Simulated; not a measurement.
# What PBE and HSE06 cost for Ga48GeN47

The system is a supercell of composition Ga48GeN47 with a charge of +1 per cell. A run at the HSE06 level (96 atoms, 1×1×1 shifted k mesh) needed 90 s, on one NVIDIA H100 GPU and 4 threads of an AMD EPYC 7R13 (Zen 3), building on an earlier run. Every run below took under five minutes.

Cell: 96 atoms, edges of 11.150, 11.150 and 10.487 Å, angles of 90°, 90° and 120°, 11.76 Å³ per atom. Single points with forces, computed with an electronic-structure code. Settings: a 1×1×1 shifted k mesh; spin-polarised; total moment held. Each one ran with one NVIDIA H100 GPU and 4 threads of an AMD EPYC 7R13 (Zen 3).
- PBE (plane waves to 420 eV with PAW (an earlier set); started from an earlier run): 2.8 s; gap 0.28 eV, largest force 0.030 eV/Å, net moment 2.00 μB
- r²SCAN (plane waves to 500 eV with PAW (an earlier set)): 4.8 s; gap 0.52 eV, largest force 0.103 eV/Å, net moment 2.00 μB
- HSE06 (plane waves to 420 eV with PAW (an earlier set); started from an earlier run; also populations, field gradients and analysis of states): 90 s; gap 1.02 eV, largest force 0.384 eV/Å, net moment 2.00 μB

No ratio to PBE is drawn for r²SCAN or HSE06, since the runs differ in settings. The gap is 0.74 eV wider with HSE06 than with PBE.

Each time is the wall time of a single run on a shared host, where other jobs can slow it. Other jobs may have used the GPU too. The program was a development build of December 2026, and later builds may differ in speed. With spin, its times can include a search for a lower state. Gaps lie between the cell's highest filled and lowest empty level on the k mesh. Results belong to these settings; their convergence is not shown here.
